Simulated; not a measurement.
# C2H3CuN at 6 levels of theory: results, times and hardware

C2H3CuN (SMILES CC#N.[Cu+]) has 7 atoms, and is taken here with a charge of +1 and with spin multiplicity 1. A run at the CCSD(T)/def2-TZVPPD level (229 basis functions) took 22 s, on 4 threads of an Intel Xeon 6975P-C (Granite Rapids).

Neighbour distances: C–N 1.15 Å, C–C 1.44 Å, C–H 1.09 Å. No bond of normal length joins Cu and C2H3N, which come within 2.79 Å. Single points, run with an electronic-structure code. Settings: def2-TZVPPD (229 functions). Each run used 4 threads of an Intel Xeon 6975P-C (Granite Rapids).

| Method | Energy (hartree) | Correlation energy (hartree) | HOMO–LUMO gap (eV) | Wall time | Notes |
| --- | --- | --- | --- | --- | --- |
| PBE-D4 | −1772.64028 | – | – | 0.95 s |  |
| r²SCAN-D4 | −1772.95332 | – | – | 1.9 s |  |
| B3LYP-D4 | −1773.11682 | – | – | 1.4 s |  |
| PBE0-D4 | −1772.65636 | – | 5.18 | 1.6 s |  |
| ωB97M-V | −1772.92388 | – | – | 4.1 s |  |
| CCSD(T) | −1771.67290 | −0.96147 | – | 22 s | 12 frozen orbitals |

On like hardware and at like settings, ωB97M-V took about 2.2 times as long as r²SCAN-D4, and CCSD(T) about 12 times.

The CCSD(T) run was launched with `dft run in.yaml --threads 4 --pin off --events-out ev --progress --plain --max-ram 9574MiB`.

Each time is the wall time of a single run on a host shared with other jobs, which makes it rough. The times of the program are those of a development build of December 2026. Unless noted, its times include a search for a lower state from other starts. Results belong to these settings; their convergence is not shown here.
